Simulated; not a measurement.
# C3H5F3O at 11 levels of theory: results, times and hardware

C3H5F3O (SMILES COC(F)(F)CF) has 12 atoms, and is taken here as neutral and with spin multiplicity 1. A run at the CCSD(T)/def2-TZVPP level (287 basis functions) took 3.6 min, on 4 threads of an Intel Xeon 6975P-C (Granite Rapids).

Neighbour distances: C–F 1.36 to 1.37 Å, C–O 1.35 to 1.43 Å, C–C 1.52 Å, C–H 1.09 Å. Single points, computed with an electronic-structure code. Each one ran with 4 threads of an Intel Xeon 6975P-C (Granite Rapids).

| Method | Basis | Energy (hartree) | Correlation energy (hartree) | HOMO–LUMO gap (eV) | Dipole (D) | Wall time | Notes |
| --- | --- | --- | --- | --- | --- | --- | --- |
| LDA | def2-TZVPP (287 functions) | −488.77739 | – | 7.74 | – | 1.1 s |  |
| BLYP-D4 | def2-TZVPP (287 functions) | −492.21306 | – | 7.76 | – | 1.6 s |  |
| B97M-V | def2-TZVPP (287 functions) | −492.15915 | – | 8.65 | – | 4.9 s |  |
| r²SCAN-D4 | def2-TZVPP (287 functions) | −492.06401 | – | 8.78 | 2.67 | 3.0 s | also forces |
| BHLYP-D4 | def2-TZVPP (287 functions) | −492.07892 | – | 12.85 | – | 2.2 s |  |
| HSE06-D4 | def2-TZVPP (287 functions) | −491.76933 | – | 9.73 | – | 2.4 s |  |
| PBE0-D4 | def2-TZVPP (287 functions) | −491.79168 | – | 10.51 | – | 2.1 s |  |
| B2PLYP | def2-TZVPP (287 functions) | −491.97621 | – | – | – | 4.2 s | 7 frozen orbitals |
| MP2 | def2-QZVPP (549 functions) | −491.52820 | −1.60203 | – | – | 20 s | 7 frozen orbitals |
| RPA@PBE | def2-TZVPP (287 functions) | −492.09877 | −2.27974 | – | – | 4.7 s | 7 frozen orbitals |
| CCSD(T) | def2-TZVPP (287 functions) | −491.46123 | −1.55667 | – | – | 3.6 min | 7 frozen orbitals |

With matching settings and hardware, B2PLYP/def2-TZVPP took about 3.8 times as long as LDA/def2-TZVPP, RPA@PBE/def2-TZVPP about 4.2 times and CCSD(T)/def2-TZVPP about 190 times. No ratio to LDA/def2-TZVPP is drawn for r²SCAN-D4/def2-TZVPP or MP2/def2-QZVPP, since the runs differ in settings.

The CCSD(T)/def2-TZVPP run was launched with `dft run in.yaml --threads 4 --pin off --events-out ev --progress --plain --max-ram 11315MiB`.

Times are wall-clock times, each measured once on a shared host, where other jobs can slow it. The times of the program are those of a development build of December 2026. Unless noted, its times include a search for a lower state from other starts. The results hold for the settings shown, and need not be converged.
